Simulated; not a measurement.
# What HF and r²SCAN cost for Si3H4O

Si3H4O (SMILES [SiH]=[O+][SiH]=[SiH2]) has 8 atoms, and is taken here with a charge of +1 and with spin multiplicity 2. A run at the r²SCAN-D4/def2-SVP level (88 basis functions) took 3.3 s, on 2 threads of an Intel Xeon Platinum 8259CL (Cascade Lake).

Neighbour distances: Si–Si 2.25 Å, Si–O 1.59 to 1.69 Å, Si–H 1.45 to 1.48 Å. Single points, run with an electronic-structure code. Settings: unrestricted. Each run used 2 threads of an Intel Xeon Platinum 8259CL (Cascade Lake).
- r²SCAN-D4 (def2-SVP, 88 functions; no search from other starts): 3.3 s; energy −945.33238 hartree
- HF (STO-3G, 36 functions): 0.83 s; energy −932.76259 hartree

No cost ratio is given, since the runs differ in settings.

The r²SCAN-D4/def2-SVP run was launched with `dft run input.yaml --threads 2 --pin off --max-ram 4350MiB --events-out events.jsonl --progress --plain --runs-dir runs`.

Times are wall-clock times, each measured once on a host shared with other jobs, which makes it rough. The program was a development build of December 2026, and later builds may differ in speed. Unless noted, its times include a search for a lower state from other starts. The results hold for the settings shown, and need not be converged.
